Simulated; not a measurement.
# Al7H at 3 levels of theory: results, times and hardware

Al7H has 8 atoms, and is taken here as neutral and with spin multiplicity 3, which need not be its ground state. A run at the PBE0-D4/def2-TZVP level (265 basis functions) took 1.7 min, on 4 threads of an Arm Neoverse V1. Every run below took under five minutes.

Neighbour distances: Al–Al 2.54 to 2.82 Å, Al–H 1.75 to 1.83 Å. Single points, computed with an electronic-structure code. Settings: def2-TZVP (265 functions); unrestricted; no search from other starts. Each run used 4 threads of an Arm Neoverse V1.

| Method | Energy (hartree) | Wall time | Notes |
| --- | --- | --- | --- |
| PBE-D4 | −1696.71219 | 24 s | started from an earlier run |
| r²SCAN-D4 | −1697.43554 | 58 s | started from an earlier run |
| PBE0-D4 | −1696.84060 | 1.7 min |  |

No ratio to PBE-D4 is drawn for r²SCAN-D4 or PBE0-D4, because of different settings or a start from an earlier run.

The PBE0-D4 run was launched with `dft run in.yaml --threads 4 --pin off --events-out ev --progress --plain --max-ram 4787MiB`.

Times are wall-clock times, each measured once on a shared host, where other jobs can slow it. The program was a development build of December 2026, and later builds may differ in speed. The results hold for the settings shown, and need not be converged.
